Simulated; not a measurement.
Timings for C2H2O: r²SCAN, CCSD(T) and more

C2H2O (SMILES [C]1CO1) has 5 atoms, and is taken here as neutral and with spin multiplicity 1. A run at the CCSD(T)/def2-TZVPP level (121 basis functions) needed 4.2 s, on 1 thread of an Intel Xeon 6975P-C (Granite Rapids). Every run below took under a minute.

Neighbour distances: C–O 1.27 to 1.43 Å, C–C 1.47 Å, C–H 1.08 Å. Single points, computed with an electronic-structure code. Each one ran with 1 thread of an Intel Xeon 6975P-C (Granite Rapids).

Method     Basis                    Energy (hartree)  Wall time  Notes
r²SCAN-D4  def2-SVP (52 functions)  −152.29481        0.52 s     no search from other starts
HF         STO-3G (17 functions)    −149.67008        0.06 s

No cost ratio is given, since the runs differ in settings.

Neighbour distances at the start: C–O 1.25 to 1.34 Å, C–C 1.27 Å, C–H 1.04 to 1.09 Å. Geometry optimisation, computed with an electronic-structure code. Settings: def2-SVP (52 functions). CAM-B3LYP-D4 took 15 s on 1 thread of an AMD EPYC 7R43 (Zen 3). Result: energy −152.31520 hartree, dipole 2.26 D.

Another geometry was used too. Neighbour distances: C–O 1.28 to 1.45 Å, C–C 1.49 Å, C–H 1.09 Å. Single point, computed with an electronic-structure code. Settings: def2-TZVPP (121 functions). CCSD(T) (3 frozen orbitals) took 4.2 s on 1 thread of an Intel Xeon 6975P-C (Granite Rapids). Result: energy −152.26579 hartree, correlation energy −0.57391 hartree.

The CCSD(T)/def2-TZVPP run was launched with:
    dft run input.yaml --threads 1 --pin off --max-ram 2610MiB --events-out events.jsonl --progress --plain --runs-dir runs

Each time is the wall time of a single run on a shared host, where other jobs can slow it. The times of the program are those of a development build of December 2026. Unless noted, its times include a search for a lower state from other starts. Results belong to these settings; their convergence is not shown here.
